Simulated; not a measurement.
# C3H3LiO at 2 levels of theory: results, times and hardware

C3H3LiO has 8 atoms, and is taken here as neutral and with spin multiplicity 1. A run at the r²SCAN-D4/def2-SVP level (80 basis functions) finished in 2.2 s, on 2 threads of an Intel Xeon at 2.5 GHz (Skylake/Cascade Lake). Every run below took under ten seconds.

Neighbour distances include: C–O 1.13 Å, C–C 1.21 Å, Li–O 1.88 Å, Li–C 1.89 Å. No bond of normal length joins C3HLiO, H and H, which come within 0.81 Å. Single points, computed with an electronic-structure code. Each run used 2 threads of an Intel Xeon at 2.5 GHz (Skylake/Cascade Lake).

| Method | Basis | Energy (hartree) | HOMO–LUMO gap (eV) | Wall time | Notes |
| --- | --- | --- | --- | --- | --- |
| r²SCAN-D4 | def2-SVP (80 functions) | −198.46899 | 2.31 | 2.2 s | no search from other starts |
| HF | STO-3G (28 functions) | −194.99411 | – | 0.36 s |  |

No ratio is drawn from the two times, since the runs differ in settings.

The r²SCAN-D4/def2-SVP run was launched with `dft run input.yaml --threads 2 --pin off --max-ram 4350MiB --events-out events.jsonl --progress --plain --runs-dir runs`.

Each time is the wall time of a single run on a shared host, where other jobs can slow it. The program was a development build of December 2026, and later builds may differ in speed. Unless noted, its times include a search for a lower state from other starts. The results hold for the settings shown, and need not be converged.
